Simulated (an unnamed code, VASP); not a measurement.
Mg2BeS5 at 2 levels of theory: results, times and hardware

The system is a crystal of composition Mg2BeS5. A run at the r²SCAN level (16 atoms, 8×8×4 k mesh) finished in 2.9 min in the unnamed code, on 1 thread of an Intel Xeon 6975P-C (Granite Rapids).

Starting cell: 16 atoms, space group Cmcm, edges of 7.081, 7.081 and 10.432 Å, angles of 90°, 90° and 139.5°, 21.24 Å³ per atom. Relaxation of cell and atoms, run with VASP 6.6.1. Settings: plane waves to 600 eV with PAW (Be, Mg, S); a 4×4×2 k mesh; no spin polarisation; PBE. Result: relaxed volume 21.12 Å³/atom, no gap.

Another cell: 16 atoms, space group Cmcm, edges of 7.868, 7.868 and 11.725 Å, angles of 90°, 90° and 143.9°, 26.73 Å³ per atom. Single point with forces and stress, computed with the unnamed code. Settings: plane waves to 500 eV with PAW; an 8×8×4 k mesh; no spin polarisation. r²SCAN took 2.9 min on 1 thread of an Intel Xeon 6975P-C (Granite Rapids). Result: no gap, pressure −0.9 GPa, largest force 0.425 eV/Å.

The r²SCAN run was launched with:
    dft run input.yaml --threads 1 --pin off --max-ram 2560MiB --backend cpu --events-out ev --progress --plain --runs-dir out

Each time is the wall time of a single run on a shared host, where other jobs can slow it. The unnamed code was a development build of December 2026, and later builds may differ in speed. Results belong to these settings; their convergence is not shown here.
